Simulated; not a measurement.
Zn5SeS4 at 2 levels of theory: results, times and hardware

The system is a crystal of composition Zn5SeS4. A relaxation of cell and atoms at the r²SCAN+rVV10 level (10 atoms, 8×8×8 k mesh) finished in 5.6 min, on 4 threads of an AMD EPYC (Zen 3). Every run below took under ten minutes.

Starting cell: 10 atoms, space group I-4m2, edges of 13.790 Å, angles of 164°, 164° and 22.6°, 19.81 Å³ per atom. Relaxation of cell and atoms, computed with an electronic-structure code. Settings: plane waves to 500 eV with PAW; an 8×8×8 k mesh; no spin polarisation. r²SCAN+rVV10 took 5.6 min on 4 threads of an AMD EPYC (Zen 3). Result: relaxed volume 19.93 Å³/atom, gap 2.43 eV.

Starting cell: 10 atoms, space group I-4m2, edges of 13.873 Å, angles of 164.1°, 164.1° and 22.6°, 20.14 Å³ per atom. Relaxation of cell and atoms, computed with an electronic-structure code. Settings: plane waves to 420 eV with PAW; an 8×8×8 k mesh; no spin polarisation. PBEsol took 3.3 min on 4 threads of an AMD EPYC (Zen 3). Result: relaxed volume 19.81 Å³/atom, gap 1.82 eV.

The r²SCAN+rVV10 run was launched with:
    dft run input.yaml --threads 4 --pin off --max-ram 4608MiB --backend cpu --events-out ev --progress --plain --runs-dir out

Times are wall-clock times, each measured once on a host shared with other jobs, which makes it rough. The program was a development build of December 2026, and later builds may differ in speed. Gaps are read on the k mesh, which can miss the band edges. Results belong to these settings; their convergence is not shown here.
